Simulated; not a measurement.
# Timings for Sn21H31Br: PBE, PBE0 and more

Sn21H31Br has 53 atoms, and is taken here with a charge of −1 and with spin multiplicity 2. A run at the PBE0-D4/def2-TZVP level (1284 basis functions) needed 35 s, on one NVIDIA H100 GPU and 10 threads of an AMD EPYC 7R13 (Zen 3). Every run below took under a minute.

Neighbour distances: Sn–Sn 2.79 to 2.82 Å, Sn–Br 2.56 Å, Sn–H 1.72 to 1.73 Å. Single points, computed with an electronic-structure code. Settings: def2-TZVP (1284 functions); unrestricted; no search from other starts; density fitting; core potential. Hardware for each run: one NVIDIA H100 GPU and 10 threads of an AMD EPYC 7R13 (Zen 3).
- PBE-D4 (started from an earlier run): 14 s; energy −7093.27651 hartree
- BHLYP-D4 (started from an earlier run): 35 s; energy −7092.32192 hartree
- PBE0-D4: 35 s; energy −7093.60014 hartree

No ratio to PBE-D4 is drawn for BHLYP-D4 or PBE0-D4, because of different settings or a start from an earlier run.

The PBE0-D4 run was launched with `dft run in.yaml --threads 10 --pin off --events-out ev --progress --plain --max-ram 110592MiB --backend cuda --devices 0, --max-vram 75GiB`.

Times are wall-clock times, each measured once on a host shared with other jobs, which makes it rough. The program was a development build of December 2026, and later builds may differ in speed. The results hold for the settings shown, and need not be converged.
